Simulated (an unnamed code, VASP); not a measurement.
# CrB: results and run times by method

The system is a crystal of composition CrB. A run at the r²SCAN level (2 atoms, 8×8×8 k mesh) finished in 4.8 s in the unnamed code, on 1 thread of a virtual AMD Turin (Zen 5).

Cell: 2 atoms, space group Pm-3m, edges of 2.553 Å, angles of 90°, 8.32 Å³ per atom. Single points with forces, stress and populations, run with the unnamed code. Settings: an 8×8×8 k mesh; spin-polarised.
- PBE (plane waves to 420 eV with PAW): 2.9 s on 1 thread of an Arm Neoverse V1; no gap, pressure 6.5 GPa, net moment 0.00 μB
- r²SCAN (plane waves to 500 eV with PAW): 4.8 s on 1 thread of a virtual AMD Turin (Zen 5); no gap, pressure 12.5 GPa, net moment 1.62 μB

No cost ratio is given, since the runs differ in hardware and settings.

The starting cell is the same as above. Relaxation of cell and atoms, computed with VASP 6.6.1. Further output: populations. Settings: plane waves to 550 eV with PAW (B, Cr_pv); a 6×6×6 k mesh; spin-polarised; r²SCAN. Result: relaxed volume 8.38 Å³/atom, no gap.

r²SCAN includes a first relaxation with PBE.

The r²SCAN (unnamed code) run was launched with `dft run input.yaml --threads 1 --pin off --max-ram 3072MiB --backend cpu --events-out ev --progress --plain --runs-dir out`.

Each time is the wall time of a single run on a shared host, where other jobs can slow it. The unnamed code was a development build of December 2026, and later builds may differ in speed. Some runs may not have reached the lowest state. Results belong to these settings; their convergence is not shown here.
